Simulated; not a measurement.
The cost of calculations on C4H12BN

C4H12BN has 18 atoms, and is taken here with a charge of +1 and with spin multiplicity 2. A run at the PBE0/aug-pcseg-2 level (552 basis functions) finished in 87 s, on 4 threads of an Arm Neoverse V1.

Neighbour distances include: C–C 1.53 Å, B–N 1.40 Å, B–C 1.58 Å, N–H 1.01 Å. Single point with forces, computed with an electronic-structure code. Settings: 6-31G (78 functions); unrestricted. ωB97M-V took 27 s on 4 threads of an Arm Neoverse V1. Result: energy −238.75467 hartree.

Another geometry was used too. Neighbour distances include: C–C 1.48 to 1.88 Å, B–N 1.54 Å, B–C 1.59 to 1.62 Å, N–H 0.71 to 1.14 Å. No bond of normal length joins C4H10BN, H and H, which come within 1.36 Å. The geometry need not be a minimum. Single point with forces, run with an electronic-structure code. Settings: aug-pcseg-2 (552 functions); unrestricted. PBE0 took 87 s on 4 threads of an Arm Neoverse V1. Result: energy −238.29641 hartree.

The PBE0/aug-pcseg-2 run was launched with:
    dft run in.yaml --threads 4 --pin off --events-out ev --progress --plain --max-ram 11315MiB

Times are wall-clock times, each measured once on a shared host, where other jobs can slow it. The times of the program are those of a development build of December 2026. Unless noted, its times include a search for a lower state from other starts. Results belong to these settings; their convergence is not shown here.
